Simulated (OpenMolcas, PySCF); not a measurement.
# Timings for C2HF3O2: HCTH407 and PBE0

C2HF3O2 has 8 atoms, and is taken here with a charge of −1 and with spin multiplicity 2. A run at the PBE0-D3(BJ)/ma-def2-TZVP level (251 basis functions) took 37 s in PySCF, on 1 thread of an Arm Neoverse V1.

Neighbour distances: C–F 1.32 to 1.33 Å, C–O 1.19 to 1.32 Å, C–C 1.55 Å, O–H 0.97 Å. Single point, run with PySCF 2.14.0 (with in-house routines). Settings: ma-def2-TZVP (251 functions); unrestricted; density fitting. PBE0-D3(BJ) took 37 s on 1 thread of an Arm Neoverse V1. Result: energy −526.49630 hartree.

The highest filled level lies above zero in at least one run, where the extra charge is then held only by the finite basis.

Another geometry was used too. Neighbour distances: C–F 1.33 to 1.34 Å, C–O 1.19 to 1.32 Å, C–C 1.56 Å, O–H 0.97 Å. Single point with forces, computed with OpenMolcas 26.06. Settings: cc-pVTZ (224 functions); unrestricted; RICD fitting; HCTH407. Result: energy −526.78602 hartree.

The highest filled level lies above zero in at least one run, where the extra charge is then held only by the finite basis.

Times are wall-clock times, each measured once on a shared host, where other jobs can slow it. The results hold for the settings shown, and need not be converged.
